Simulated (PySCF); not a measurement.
# How long does PBE0 take for C4H8FO3?

C4H8FO3 (SMILES COC([O-])(F)C(C)O) has 16 atoms, and is taken here with a charge of −1 and with spin multiplicity 1. An NMR calculation at the PBE0/pcSseg-1 level (176 basis functions) took 20 s in PySCF, on 1 thread of an Arm Neoverse V1. Every run below took under a minute.

Neighbour distances include: C–F 1.51 Å, C–O 1.27 to 1.42 Å, C–C 1.52 to 1.56 Å, O–H 0.99 Å. NMR calculation, computed with PySCF 2.14.0 (with in-house routines). Settings: pcSseg-1 (176 functions); density fitting. PBE0 took 20 s on 1 thread of an Arm Neoverse V1. Result: mean C shielding 115.1 ppm, mean H shielding 28.84 ppm, HOMO–LUMO gap 7.64 eV.

The geometry is the same as above. Single point, computed with PySCF 2.14.0 (with in-house routines). Settings: ma-def2-SVP (184 functions); density fitting; continuum solvent, methanol. ωB97X-D3(BJ) took 12 s on 1 thread of an Arm Neoverse V1. Result: energy −482.69828 hartree, HOMO–LUMO gap 11.51 eV.

Each time is the wall time of a single run on a host shared with other jobs, which makes it rough. Results belong to these settings; their convergence is not shown here.
